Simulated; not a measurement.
# Nb3Te5 at 3 levels of theory: results, times and hardware

Nb3Te5 has 8 atoms, and is taken here with a charge of +1 and with spin multiplicity 1. A run at the PBE0-D4/def2-TZVP level (370 basis functions) took 95 s, on 4 threads of an Intel Xeon at 2.5 GHz. Every run below took under five minutes.

Neighbour distances: Te–Te 2.82 to 2.85 Å, Nb–Te 2.70 to 3.14 Å, Nb–Nb 2.41 to 2.69 Å. Single points, run with an electronic-structure code. Settings: def2-TZVP (370 functions); no search from other starts; core potential. Each one ran with 4 threads of an Intel Xeon at 2.5 GHz.

| Method | Energy (hartree) | HOMO–LUMO gap (eV) | Wall time | Notes |
| --- | --- | --- | --- | --- |
| PBE-D4 | −1511.26377 | 0.50 | 29 s | started from an earlier run |
| r²SCAN-D4 | −1511.78802 | 0.68 | 60 s | started from an earlier run |
| PBE0-D4 | −1511.19695 | 1.95 | 95 s |  |

No ratio to PBE-D4 is drawn for r²SCAN-D4 or PBE0-D4, because of different settings or a start from an earlier run.

The PBE0-D4 run was launched with `dft run in.yaml --threads 4 --pin off --events-out ev --progress --plain --max-ram 6963MiB`.

Times are wall-clock times, each measured once on a shared host, where other jobs can slow it. The times of the program are those of a development build of December 2026. Results belong to these settings; their convergence is not shown here.
